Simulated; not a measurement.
# GeSiNH3O: results and run times by method

GeSiNH3O (SMILES [H][O+]=[Ge-][N]=[SiH2]) has 7 atoms, and is taken here as neutral and with spin multiplicity 1. A run at the r²SCAN-D4/def2-SVP level (93 basis functions) took 1.7 s, on 2 threads of an AMD EPYC 7R43 (Zen 3). Every run below took under ten seconds.

Neighbour distances include: Ge–O 1.79 Å, Ge–N 1.84 Å, Si–N 1.61 Å, Si–H 1.46 Å. Single points, run with an electronic-structure code. Hardware for each run: 2 threads of an AMD EPYC 7R43 (Zen 3).

| Method | Basis | Energy (hartree) | HOMO–LUMO gap (eV) | Wall time | Notes |
| --- | --- | --- | --- | --- | --- |
| r²SCAN-D4 | def2-SVP (93 functions) | −2497.71878 | 3.46 | 1.7 s | no search from other starts |
| HF | STO-3G (40 functions) | −2466.59845 | – | 0.28 s |  |

No ratio is drawn from the two times, since the runs differ in settings.

The r²SCAN-D4/def2-SVP run was launched with `dft run input.yaml --threads 2 --pin off --max-ram 4350MiB --events-out events.jsonl --progress --plain --runs-dir runs`.

Each time is the wall time of a single run on a host shared with other jobs, which makes it rough. The times of the program are those of a development build of December 2026. Unless noted, its times include a search for a lower state from other starts. The results hold for the settings shown, and need not be converged.
